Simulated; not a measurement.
# How long does CCSD(T) take for CHBNSi?

CHBNSi has 5 atoms, and is taken here as neutral and with spin multiplicity 2. A run at the CCSD(T)/def2-TZVPP level (149 basis functions) took 59 s, on 2 threads of an Arm Neoverse V1. Every run below took under five minutes.

Neighbour distances include: Si–C 1.76 Å, B–Si 2.29 Å, C–N 1.30 Å, B–N 1.45 Å. Single points, run with an electronic-structure code. Settings: def2-TZVPP (149 functions); unrestricted. Hardware for each run: 2 threads of an Arm Neoverse V1.

| Method | Energy (hartree) | Correlation energy (hartree) | Wall time | Notes |
| --- | --- | --- | --- | --- |
| PBE-D4 | −407.45743 | – | 2.6 s |  |
| r²SCAN-D4 | −407.65419 | – | 7.0 s |  |
| B3LYP-D4 | −407.77337 | – | 4.0 s |  |
| PBE0-D4 | −407.48251 | – | 3.9 s |  |
| ωB97M-V | −407.69008 | – | 13 s |  |
| CCSD(T) | −407.03333 | −0.57035 | 59 s | 8 frozen orbitals |

No ratio to PBE-D4 is drawn for the higher levels, because of different settings or searches for a lower state.

The CCSD(T) run was launched with `dft run in.yaml --threads 2 --pin off --events-out ev --progress --plain --max-ram 4352MiB`.

Each time is the wall time of a single run on a shared host, where other jobs can slow it. The times of the program are those of a development build of December 2026. Unless noted, its times include a search for a lower state from other starts. Results belong to these settings; their convergence is not shown here.
